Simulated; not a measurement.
# What HF and r²SCAN cost for LiGeN3H

LiGeN3H has 6 atoms, and is taken here with a charge of −1 and with spin multiplicity 1. A run at the r²SCAN-D4/def2-SVPD level (118 basis functions) finished in 2.4 s, on 2 threads of an Arm Neoverse V1. Every run below took under ten seconds.

Neighbour distances include: Ge–N 1.64 to 2.32 Å, Li–Ge 2.65 Å, N–N 1.14 Å, Li–N 2.15 Å. Single points, computed with an electronic-structure code. Each one ran with 2 threads of an Arm Neoverse V1.
- r²SCAN-D4 (def2-SVPD, 118 functions; no search from other starts): 2.4 s; energy −2248.84875 hartree
- HF (STO-3G, 39 functions): 0.26 s; energy −2220.70763 hartree

No ratio is drawn from the two times, since the runs differ in settings.

The r²SCAN-D4/def2-SVPD run was launched with `dft run input.yaml --threads 2 --pin off --max-ram 4350MiB --events-out events.jsonl --progress --plain --runs-dir runs`.

Times are wall-clock times, each measured once on a shared host, where other jobs can slow it. The times of the program are those of a development build of December 2026. Unless noted, its times include a search for a lower state from other starts. The results hold for the settings shown, and need not be converged.
